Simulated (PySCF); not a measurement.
# What ωB97X-D and PBE0 cost for C8H3F

C8H3F (SMILES C#CC#CC#CC=CF) has 12 atoms, and is taken here as neutral and with spin multiplicity 1. An NMR calculation at the PBE0/pcSseg-1 level (168 basis functions) took 12 s in PySCF, on 1 thread of an Arm Neoverse V2. Every run below took under a minute.

Neighbour distances: C–F 1.32 Å, C–C 1.22 to 1.41 Å, C–H 1.07 to 1.09 Å. TDDFT calculation with polarisability, run with PySCF 2.14.0 (with in-house routines). Settings: def2-SVPD (207 functions); density fitting; continuum solvent, cyclohexane. ωB97X-D (6 singlets) took 25 s on 1 thread of an Arm Neoverse V2. Result: lowest singlet excitation 3.54 eV, HOMO–LUMO gap 7.79 eV.

The geometry is the same as above. NMR calculation, computed with PySCF 2.14.0 (with in-house routines). Settings: pcSseg-1 (168 functions); density fitting; continuum solvent, methanol. PBE0 took 12 s on 1 thread of an Arm Neoverse V2. Result: mean C shielding 94.7 ppm, mean H shielding 26.09 ppm, HOMO–LUMO gap 4.58 eV.

Times are wall-clock times, each measured once on a shared host, where other jobs can slow it. The results hold for the settings shown, and need not be converged.
